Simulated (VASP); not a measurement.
# Al (Fm-3m) in VASP: further runs

One crystal, Al, is run at these levels: PBE; tasks: relaxation of cell and atoms, vibrations by finite differences.

Everything below comes from runs of VASP 6.6.1. Logs are shortened: lines on timing, memory, paths and dates and some standing lists are left out, and cuts for length are marked.

### 1 The crystal as given

Symmetry: Fm-3m, No. 225, cubic system. Conventional cell: a = 4.050 Å, b = 4.050 Å, c = 4.050 Å, α = 90.00°, β = 90.00°, γ = 90.00°. Al (site symmetry m-3m) is surrounded by 12 Al at 2.86 Å.

### 2 Relaxation of cell and atoms, PBE

The input, INCAR:

```
SYSTEM = Al
PREC     = Accurate       ! precision mode
ENCUT    = 520            ! plane-wave cutoff, eV
EDIFF    = 0.05           ! SCF threshold, eV
ISMEAR   = 0              ! smearing method
SIGMA    = 0.1            ! smearing width, eV
LREAL    = .FALSE.        ! projectors in reciprocal space
LASPH    = .TRUE.         ! aspherical terms in the spheres
NELM     = 60             ! most SCF steps
ALGO     = Normal         ! electronic algorithm
ISIF     = 3              ! what is computed and relaxed
LWAVE    = .FALSE.        ! write WAVECAR
LCHARG   = .FALSE.        ! write CHGCAR
GGA      = PE             ! functional
IBRION   = 2              ! ionic algorithm
NSW      = 80             ! ionic steps
EDIFFG   = -0.002         ! ionic threshold
```

The input, KPOINTS:

```
Automatic mesh
0
G
  18 18 18
  0 0 0
```

The input, POSCAR:

```
Al
1.0
    0.0000000000      2.0248050000      2.0248050000
    2.0248050000      0.0000000000      2.0248050000
    2.0248050000      2.0248050000      0.0000000000
Al
1
Direct
    0.0000000000      0.0000000000      0.0000000000
```

Potentials or basis: VASP PAW PBE potentials, release 64 (Al).

Started as:

```console
$ cat potpaw_PBE.64/Al/POTCAR > POTCAR
$ mpirun -np 1 vasp_std > vasp.out
```

OUTCAR:

```text
SYSTEM = Al
   PREC = Accurate
   ENCUT = 520
   EDIFF = 0.05
   ISMEAR = 0
   LREAL = .FALSE.
   LASPH = .TRUE.
   NELM = 60
   ISIF = 3
   GGA = PE
   IBRION = 2
   NSW = 80
   EDIFFG = -0.002

 ion  position               nearest neighbor table
   1  0.000  0.000  0.000-

  LATTYP: Found a face centered cubic cell.
 ALAT       =     4.0496100000

  Lattice vectors:

 A1 = (   0.0000000000,   2.0248050000,   2.0248050000)
 A2 = (   2.0248050000,   0.0000000000,   2.0248050000)
 A3 = (   2.0248050000,   2.0248050000,   0.0000000000)

Analysis of symmetry for initial positions (statically):
=====================================================================
 Subroutine PRICEL returns:
 Original cell was already a primitive cell.

 Routine SETGRP: Setting up the symmetry group for a
 face centered cubic supercell.

 Subroutine GETGRP returns: Found 48 space group operations
 (whereof 48 operations were pure point group operations)
 out of a pool of 48 trial point group operations.

The static configuration has the point symmetry O_h .

Analysis of symmetry for dynamics (positions and initial velocities):
=====================================================================
 Subroutine PRICEL returns:
 Original cell was already a primitive cell.

 Routine SETGRP: Setting up the symmetry group for a
 face centered cubic supercell.

 Subroutine GETGRP returns: Found 48 space group operations
 (whereof 48 operations were pure point group operations)
 out of a pool of 48 trial point group operations.

The dynamic configuration has the point symmetry O_h .

 Subroutine INISYM returns: Found 48 space group operations
 (whereof 48 operations are pure point group operations),
 and found     1 'primitive' translations

----------------------------------------------------------------------------------------

                                     Primitive cell

  volume of cell :      16.6027

  direct lattice vectors                    reciprocal lattice vectors
     0.000000000  2.024805000  2.024805000    -0.246937359  0.246937359  0.246937359
     2.024805000  0.000000000  2.024805000     0.246937359 -0.246937359  0.246937359
     2.024805000  2.024805000  0.000000000     0.246937359  0.246937359 -0.246937359

  length of vectors
     2.863506692  2.863506692  2.863506692     0.427708053  0.427708053  0.427708053

[... 90 lines left out ...]
   NUPDOWN=      -1.0000    fix difference up-down
   EMIN   =  10.00;   EMAX   =-10.00  energy-range for DOS
   EFERMI =   0.00;   METHOD = LEGACY
   ISMEAR =     0;   SIGMA  =   0.10  broadening in eV -4-tet -1-fermi 0-gaus
   EFERMI_NEDOS =   21; number of points for ismear=-14 and -15
   IALGO  =     38    algorithm
   IMIX   =      4    mixing-type and parameters
     AMIX     =   0.40;   BMIX     =  1.00
     AMIX_MAG =   1.60;   BMIX_MAG =  1.00
  volume/ion in A,a.u.               =      16.60       112.04
  Fermi-wavevector in a.u.,A,eV,Ry     =   0.925526  1.748991 11.654733  0.856599
  Thomas-Fermi vector in A             =   2.051390
   LORBIT       =      0    0 simple, 1 ext, 2 COOP (PROOUT), +10 PAW based schemes
   GGA     = PE    functional components
   LHFCALC =     F    Hartree Fock is set to
   AEXX    =    0.0000 exact exchange contribution
   IVDW    =     0    specifies the selected vdW correction
   LEPSILON=     F    determine dielectric tensor
   LRPA    =     F    only Hartree local field effects (RPA)
 conjugate gradient relaxation of ions
 non-spin polarized calculation
 Gauss-broadening in eV      SIGMA  =   0.10
  energy-cutoff  :      520.00
  volume of cell :       16.60
 maximum number of plane-waves:       459
 NGX is ok and might be reduce to    24
   NGX = 11   NGY = 11   NGZ = 11

--------------------------------------- Ionic step        1  -------------------------------------------

 number of electron       3.0000000 magnetization

 Free energy of the ion-electron system (eV)
  ---------------------------------------------------
  ext. energy  EPLUGINS =         0.00000000
  ---------------------------------------------------
  free energy    TOTEN  =        -3.75380011 eV

  energy without entropy =       -3.75087872  energy(sigma->0) =       -3.75233942

------------------------ aborting loop because EDIFF is reached ----------------------------------------

  FORCE on cell =-STRESS in cart. coord.  units (eV):
  Direction    XX          YY          ZZ          XY          YZ          ZX
  --------------------------------------------------------------------------------------
  -------------------------------------------------------------------------------------
  Total       -0.2471040     -0.2471040     -0.2471040      0.0000000      0.0000000     -0.0000000
  in kB      -23.8457407    -23.8457407    -23.8457407      0.0000000      0.0000000     -0.0000000
  external PRESSURE =     -23.8457407 kB  Pullay stress =       0.0000000 kB
[... 162 lines left out ...]
--------------------------------------- Ionic step        6  -------------------------------------------

 number of electron       3.0000000 magnetization

 Free energy of the ion-electron system (eV)
  ---------------------------------------------------
  ext. energy  EPLUGINS =         0.00000000
  ---------------------------------------------------
  free energy    TOTEN  =        -3.74453820 eV

  energy without entropy =       -3.74161253  energy(sigma->0) =       -3.74307537

 E-fermi :   7.9937     XC(G=0): -10.1976

 val. band max:        7.9872099298   @ k =  -0.2778   0.2778   0.0556
 cond. band min:       7.9945225385   @ k =  -0.2778   0.5000   0.2222
 fundamental gap:      0.0073126087
 Fermi energy:         7.9936894991

 k-point     1 :       0.0000    0.0000    0.0000
  band No.  band energies     occupation
      1      -3.1335      2.00000
      2      20.6228      0.00000
      3      20.6228      0.00000
      4      20.6228      0.00000
      5      22.1165      0.00000
[... 177 lines left out ...]
 k-point    24 :      -0.2222    0.0556    0.0000
  band No.  band energies     occupation
      1      -1.4920      2.00000
      2      11.8438      0.00000
      3      17.2886      0.00000
      4      20.1404      0.00000
      5      21.8862      0.00000

 [... further k-points ...]

------------------------ aborting loop because EDIFF is reached ----------------------------------------

  FORCE on cell =-STRESS in cart. coord.  units (eV):
  Direction    XX          YY          ZZ          XY          YZ          ZX
  --------------------------------------------------------------------------------------
  -------------------------------------------------------------------------------------
  Total       -0.0004500     -0.0004500     -0.0004500     -0.0000000      0.0000000      0.0000000
  in kB       -0.0437093     -0.0437093     -0.0437093     -0.0000000      0.0000000      0.0000000
  external PRESSURE =      -0.0437093 kB  Pullay stress =       0.0000000 kB
[... 16 lines left out ...]
  FREE ENERGIE OF THE ION-ELECTRON SYSTEM (eV)
  ---------------------------------------------------
  free  energy   TOTEN  =        -3.7445382019 eV

  energy  without entropy=       -3.7416125333  energy(sigma->0) =       -3.74307537

 reached required accuracy - stopping structural energy minimisation
```

OSZICAR:

```text
N       E                     dE             d eps       ncg     rms          rms(c)
DAV:   1    -0.168338794549E+01   -0.16834E+01   -0.87954E+02  2045   0.327E+02
DAV:   2    -0.374426252738E+01   -0.20609E+01   -0.19419E+01  2515   0.306E+01
DAV:   3    -0.376664654614E+01   -0.22384E-01   -0.22045E-01  2615   0.351E+00
DAV:   4    -0.376672340421E+01   -0.76858E-04   -0.76847E-04  2585   0.198E-01
[... 17 lines left out ...]
DAV:   2    -0.374453872151E+01    0.91492E-05   -0.99100E-06  1015   0.282E-02
   5 F= -.37445387E+01 E0= -.37430715E+01  d E =0.926139E-02
       N       E                     dE             d eps       ncg     rms          rms(c)
DAV:   1    -0.374453924084E+01    0.86298E-05   -0.83987E-05   980   0.633E-02    0.786E-03
DAV:   2    -0.374453820188E+01    0.10390E-05   -0.26614E-06   975   0.123E-02
   6 F= -.37445382E+01 E0= -.37430754E+01  d E =0.926191E-02
```

It took 7.2 s on 1 thread of Intel Xeon 6975P-C (Granite Rapids), shared host; peak memory 0.14 GiB.

What came out:

```yaml
Free_energy: -3.7445 eV
Relaxed_volume: 16.50 Å³/atom
Relaxed_cell: a = 2.857 Å, b = 2.857 Å, c = 2.857 Å, α = 60.00°, β = 60.00°, γ = 60.00°
Space_group_after_relaxing_to_0.05_Å: Fm-3m (No. 225)
Energy_gained_by_relaxing: -9.3 meV/atom
Ionic_steps: 6
Pressure_after_relaxing: 0.0 GPa
Band_gap_on_the_k_mesh: none (metal or under the smearing width)
```

Step by step:
```tsv
step	energy change (eV)	largest force (eV/Å)	pressure (GPa)	volume (Å³)
1	0.0000	0.0000	-2.38	16.60
2	0.0125	0.0000	2.12	16.02
3	0.0099	0.0000	1.07	16.29
4	0.0094	0.0000	0.57	16.38
5	0.0093	0.0000	0.13	16.47
6	0.0093	0.0000	0.00	16.50
```

Final structure:
```xyz
1
Lattice="0.0000 2.0205 2.0205 2.0205 0.0000 2.0205 2.0205 2.0205 0.0000" Properties=species:S:1:pos:R:3 pbc="T T T"
Al    0.0000    0.0000    0.0000
```

Levels at points of the mesh, in eV from the Fermi level:
| k point | band 1 | band 2 | band 3 | band 4 | band 5 |
| --- | --- | --- | --- | --- | --- |
| (0.00, 0.00, 0.00) | -11.13 | 12.63 | 12.63 | 12.63 | 14.12 |
| (0.50, 0.00, 0.00) | -4.58 | -4.37 | 11.42 | 11.47 | 11.47 |
| (0.50, 0.50, 0.00) | -2.92 | -1.59 | 5.27 | 5.60 | 5.60 |

### 3 Relaxation of cell and atoms, PBE

This run uses another cell than the first one, of 16.50 Å³/atom, 0.994 times its volume.

INCAR is that of step 2.

KPOINTS is that of step 2.

The input, POSCAR:

```
Al                                      
1.0
    0.0000000000      2.0204662720      2.0204662720
    2.0204662720      0.0000000000      2.0204662720
    2.0204662720      2.0204662720     -0.0000000000
  Al            
     1
Direct
     0.0000000000000000    0.0000000000000000    0.0000000000000000
```

Potentials or basis: VASP PAW PBE potentials, release 64 (Al).

Started as:

```console
$ cat potpaw_PBE.64/Al/POTCAR > POTCAR
$ mpirun -np 1 vasp_std > vasp.out
```

Wall time 8.4 s (1 thread of Intel Xeon 6975P-C (Granite Rapids), shared host); peak memory 0.14 GiB.

Results (log left out):

| Quantity | Value |
| --- | --- |
| Free energy | -3.7445 eV |
| Relaxed volume | 16.49 Å³/atom |
| Relaxed cell | a = 2.857 Å, b = 2.857 Å, c = 2.857 Å, α = 60.00°, β = 60.00°, γ = 60.00° |
| Space group after relaxing (to 0.05 Å) | Fm-3m (No. 225) |
| Energy gained by relaxing | -9.5 meV/atom |
| Ionic steps | 8 |
| Pressure after relaxing | 0.0 GPa |
| Band gap on the k mesh | none (metal or under the smearing width) |

The path:
| step | energy change (eV) | largest force (eV/Å) | pressure (GPa) | volume (Å³) |
| --- | --- | --- | --- | --- |
| 1 | 0.0000 | 0.0000 | -1.90 | 16.50 |
| 2 | 0.0125 | 0.0000 | 2.08 | 16.03 |
| 3 | 0.0102 | 0.0000 | 1.14 | 16.27 |
| 4 | 0.0098 | 0.0000 | 0.70 | 16.35 |
| 5 | 0.0095 | 0.0000 | 0.23 | 16.45 |
| 6 | 0.0095 | 0.0000 | 0.10 | 16.47 |
| 7 | 0.0095 | 0.0000 | 0.04 | 16.49 |
| 8 | 0.0095 | 0.0000 | 0.01 | 16.49 |

Final structure:
```
Al
1.0
     0.00000    2.02024    2.02024
     2.02024    0.00000    2.02024
     2.02024    2.02024    0.00000
Al
1
Cartesian
  0.0000 0.0000 0.0000
```

Levels at points of the mesh, in eV from the Fermi level:
```csv
k point,band 1,band 2,band 3,band 4
"(0.00, 0.00, 0.00)",-11.13,12.63,12.63,12.63
"(0.50, 0.00, 0.00)",-4.59,-4.37,11.42,11.47
"(0.50, 0.50, 0.00)",-2.92,-1.59,5.27,5.61
```

### 4 Vibrations by finite differences, PBE

This run uses another cell than the first one, of 16.49 Å³/atom, 0.993 times its volume.

INCAR: that of step 3 with these lines changed.

```diff
@@ -14,4 +14,6 @@
 GGA      = PE             ! functional
-IBRION   = 2              ! ionic algorithm
-NSW      = 80             ! ionic steps
-EDIFFG   = -0.002         ! ionic threshold
+NBANDS   = 8              ! bands
+IBRION   = 6              ! ionic algorithm
+NFREE    = 2            
+POTIM    = 0.015          ! step
+NSW      = 1              ! ionic steps
```

KPOINTS is that of step 3.

The input, POSCAR:

```
Al                                      
1.0
   -0.0000000000      2.0202439283      2.0202439283
    2.0202439283      0.0000000000      2.0202439283
    2.0202439283      2.0202439283     -0.0000000000
  Al            
     1
Direct
     0.0000000000000000    0.0000000000000000    0.0000000000000000
```

Potentials or basis: VASP PAW PBE potentials, release 64 (Al).

Started as:

```console
$ cat potpaw_PBE.64/Al/POTCAR > POTCAR
$ mpirun -np 1 vasp_std > vasp.out
```

OUTCAR:

```text
SYSTEM = Al
   PREC = Accurate
   ENCUT = 520
   EDIFF = 0.05
   ISMEAR = 0
   LREAL = .FALSE.
   LASPH = .TRUE.
   NELM = 60
   ISIF = 3
   GGA = PE
   IBRION = 6
   NFREE = 2
   POTIM = 0.015
   NSW = 1

 ion  position               nearest neighbor table
   1  0.000  0.000  0.000-

  LATTYP: Found a face centered cubic cell.
 ALAT       =     4.0404878566

  Lattice vectors:

 A1 = (   0.0000000000,   2.0202439283,   2.0202439283)
 A2 = (   2.0202439283,   0.0000000000,   2.0202439283)
 A3 = (   2.0202439283,   2.0202439283,   0.0000000000)

Analysis of symmetry for initial positions (statically):
=====================================================================
 Subroutine PRICEL returns:
 Original cell was already a primitive cell.
[... 671 lines left out ...]
  z     0.00000     0.00000     0.00000     0.00000     0.00000     0.00000

 INTERNAL STRAIN TENSORS FROM DISPLACED ATOMS
 ============================================

 INTERNAL STRAIN TENSOR FOR ION    1 for displacements in x,y,z  (eV/Angst):
          X           Y           Z          XY          YZ          ZX
  --------------------------------------------------------------------------------
  x     0.00000     0.00000     0.00000     0.00000     0.00000     0.00000
  y     0.00000     0.00000     0.00000     0.00000     0.00000     0.00000
  z     0.00000     0.00000     0.00000     0.00000     0.00000     0.00000

 Eigenvectors and eigenvalues of the dynamical matrix
 ----------------------------------------------------

   1 f  =    0.000000 THz     0.000000 2PiTHz    0.000000 cm-1     0.000000 meV
             X         Y         Z           dx          dy          dz
      0.000000  0.000000  0.000000     1.000000    0.000000    0.000000

   2 f  =    0.000000 THz     0.000000 2PiTHz    0.000000 cm-1     0.000000 meV
             X         Y         Z           dx          dy          dz
      0.000000  0.000000  0.000000     0.000000    1.000000    0.000000

   3 f  =    0.000000 THz     0.000000 2PiTHz    0.000000 cm-1     0.000000 meV
             X         Y         Z           dx          dy          dz
      0.000000  0.000000  0.000000     0.000000    0.000000    1.000000

--------------------------------------------------------------------------------------------------------

 ELASTIC MODULI CONTR FROM IONIC RELAXATION (kBar)
 Direction    XX          YY          ZZ          XY          YZ          ZX
 --------------------------------------------------------------------------------
 XX           0.0000      0.0000      0.0000      0.0000      0.0000      0.0000
 YY           0.0000      0.0000      0.0000      0.0000      0.0000      0.0000
 ZZ           0.0000      0.0000      0.0000      0.0000      0.0000      0.0000
 XY           0.0000      0.0000      0.0000      0.0000      0.0000      0.0000
 YZ           0.0000      0.0000      0.0000      0.0000      0.0000      0.0000
 ZX           0.0000      0.0000      0.0000      0.0000      0.0000      0.0000
 --------------------------------------------------------------------------------

 TOTAL ELASTIC MODULI (kBar)
 Direction    XX          YY          ZZ          XY          YZ          ZX
 --------------------------------------------------------------------------------
 XX         749.6880    648.0922    648.0922     -0.0000      0.0000      0.0000
 YY         648.0922    749.6880    648.0922      0.0000     -0.0000     -0.0000
 ZZ         648.0922    648.0922    749.6880     -0.0000      0.0000     -0.0000
 XY          -0.0000      0.0000     -0.0000   -127.6601      0.0000      0.0000
 YZ           0.0000     -0.0000      0.0000      0.0000   -127.6601      0.0000
 ZX           0.0000     -0.0000     -0.0000      0.0000      0.0000   -127.6601
 --------------------------------------------------------------------------------
```

stdout:

```text
POSCAR found type information on POSCAR Al
 POSCAR found :  1 types and       1 ions
 scaLAPACK will be used
 LDA part: xc-table for (Slater+PW92), standard interpolation
 POSCAR, INCAR and KPOINTS ok, starting setup
 FFT: planning ... GRIDC
 FFT: planning ... GRID_SOFT
 FFT: planning ... GRID
 WAVECAR not read
 entering main loop
 Found     1 degrees of freedom:
 Adding 6 more for cell shape distortion
 Finite differences POTIM= 0.01500 DOF=   7
 bond charge predicted
 Finite differences progress:
 bond charge predicted
 Finite differences progress:
 bond charge predicted
 Finite differences progress:
 bond charge predicted
 Finite differences progress:
 bond charge predicted
 Finite differences progress:
 bond charge predicted
 Finite differences progress:
 bond charge predicted
 Finite differences progress:
 bond charge predicted
 Finite differences progress:
 bond charge predicted
 Finite differences progress:
 bond charge predicted
 Finite differences progress:
 bond charge predicted
 Finite differences progress:
 bond charge predicted
 Finite differences progress:
 bond charge predicted
 Finite differences progress:
 bond charge predicted
 Finite differences progress:
```

Run time: 83 s. Hardware: 1 thread of Intel Xeon 6975P-C (Granite Rapids), shared host; peak memory 0.4 GiB.

What came out:

| Property | Result |
| --- | --- |
| Elastic constants C11, C12, C44 | 73, 63, -13 GPa |
| Voigt bulk modulus | 66 GPa |

Elastic tensor in Voigt notation (GPa, in the Cartesian axes of the cell as first typed):
```
 73  63  63   0   0   0
 63  73  63   0   0   0
 63  63  73   0   0   0
  0   0   0 -13   0   0
  0   0   0   0 -13   0
  0   0   0   0   0 -13
```

Clamped-ion elastic tensor (GPa):
```
 73  63  63   0   0   0
 63  73  63   0   0   0
 63  63  73   0   0   0
  0   0   0 -13   0   0
  0   0   0   0 -13   0
  0   0   0   0   0 -13
```

On the elastic constants: the cell is under a tension of 1.9 GPa (a pressure of −1.9 GPa), the mean of the first three numbers on the first "in kB" line of OUTCAR. That line isn't among those quoted here. VASP's IBRION = 6 tables leave the pressure out of the nine constants of the upper-left block (C11, C12, …, C33). This is a convention, and it matters only for a stressed cell: the moduli and the test of stability need the slopes of stress against strain, which include it. So 1.9 GPa was taken from those nine, and the others, such as C44, are unchanged. That makes C11 73 GPa in place of 75, and the Voigt bulk modulus 66 GPa in place of 68. The table in the OUTCAR excerpt is as VASP printed it.

Caveat: the elastic tensor has a negative eigenvalue, so either the cell is unstable as it stands or the mesh is too thin.
